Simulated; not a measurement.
# C6H7NO2: results and run times by method

C6H7NO2 (SMILES Oc1cc(C2CC2)no1) has 16 atoms, and is taken here as neutral and with spin multiplicity 1. A run at the CCSD(T)/def2-SVP level (161 basis functions) finished in 3.0 min, on 2 threads of an Arm Neoverse V1. Every run below took under five minutes.

Neighbour distances include: N–O 1.41 Å, C–O 1.33 Å, C–N 1.32 Å, C–C 1.37 to 1.52 Å. Single points, computed with an electronic-structure code. Each one ran with 2 threads of an Arm Neoverse V1.
- MP2 (def2-TZVPP, 377 functions; 9 frozen orbitals): 32 s; energy −437.16338 hartree, correlation energy −1.63031 hartree
- CCSD(T) (def2-SVP, 161 functions; 9 frozen orbitals): 3.0 min; energy −436.45491 hartree, correlation energy −1.42333 hartree

No ratio is drawn from the two times, since the runs differ in settings.

Another geometry was used too. Neighbour distances include: N–O 1.36 Å, C–O 1.33 to 1.34 Å, C–N 1.31 Å, C–C 1.37 to 1.51 Å. Single point, run with an electronic-structure code. Settings: def2-SVP (161 functions); no search from other starts. r²SCAN-D4 took 4.5 s on 2 threads of an Arm Neoverse V1. Result: energy −437.40594 hartree, HOMO–LUMO gap 5.24 eV.

The CCSD(T)/def2-SVP run was launched with `dft run input.yaml --threads 2 --pin off --max-ram 5220MiB --events-out events.jsonl --progress --plain --runs-dir runs`.

Each time is the wall time of a single run on a shared host, where other jobs can slow it. The program was a development build of December 2026, and later builds may differ in speed. Unless noted, its times include a search for a lower state from other starts. The results hold for the settings shown, and need not be converged.
